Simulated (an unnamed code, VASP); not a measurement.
# What r²SCAN cost for Pb4SnS5

The system is a crystal of composition Pb4SnS5. A relaxation of cell and atoms at the r²SCAN+rVV10 level (10 atoms, 6×6×2 k mesh) needed 88 s in the unnamed code, on 4 threads of an Arm Neoverse V1.

Starting cell: 10 atoms, space group P4/mmm, edges of 3.558, 3.558 and 17.771 Å, angles of 90°, 22.49 Å³ per atom. Relaxation of cell and atoms, computed with the unnamed code. Settings: plane waves to 500 eV with PAW; a 6×6×2 k mesh; no spin polarisation. r²SCAN+rVV10 took 88 s on 4 threads of an Arm Neoverse V1. Result: relaxed volume 23.22 Å³/atom, no gap.

The cell is the same as at the start above. Single point with forces and stress, computed with VASP 6.6.1. Settings: plane waves to 500 eV with PAW (Pb_d, S, Sn_d); a 6×6×2 k mesh; no spin polarisation; PBEsol. Result: no gap, pressure 0.0 GPa.

The r²SCAN+rVV10 run was launched with `dft run input.yaml --threads 4 --pin off --max-ram 4608MiB --backend cpu --events-out ev --progress --plain --runs-dir out`.

Times are wall-clock times, each measured once on a shared host, where other jobs can slow it. The times of the unnamed code are those of a development build of December 2026. Results belong to these settings; their convergence is not shown here.
